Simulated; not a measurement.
What PBE and HSE06 cost for Hf7GaHO16

The system is a supercell of composition Hf7GaHO16. A run at the HSE06 level (25 atoms, 1×1×1 shifted k mesh) needed 11 s, on one NVIDIA H100 GPU and 2 threads of an AMD EPYC 7R13 (Zen 3), building on an earlier run.

Cell: 25 atoms, edges of 7.192, 7.352 and 7.330 Å, angles of 58.7°, 60.8° and 60.5°, 10.95 Å³ per atom. Single points with forces, run with an electronic-structure code. Settings: a 1×1×1 shifted k mesh; no spin polarisation. Each run used one NVIDIA H100 GPU and 2 threads of an AMD EPYC 7R13 (Zen 3).

Method  Basis                         Gap (eV)  Largest force (eV/Å)  Wall time  Notes
PBE     PAW (an earlier set), 550 eV  4.49      0.031                 3.2 s
r²SCAN  PAW (an earlier set), 500 eV  5.03      0.480                 2.7 s
HSE06   PAW (an earlier set), 420 eV  6.21      0.622                 11 s       started from an earlier run; also populations and analysis of states

No ratio to PBE is drawn for r²SCAN or HSE06, since the runs differ in settings.

Each time is the wall time of a single run on a host shared with other jobs, which makes it rough. Other jobs may have used the GPU too. The times of the program are those of a development build of December 2026. Gaps lie between the cell's highest filled and lowest empty level on the k mesh. The 1×1×1 mesh is coarse, and a denser one would cost more. Results belong to these settings; their convergence is not shown here.
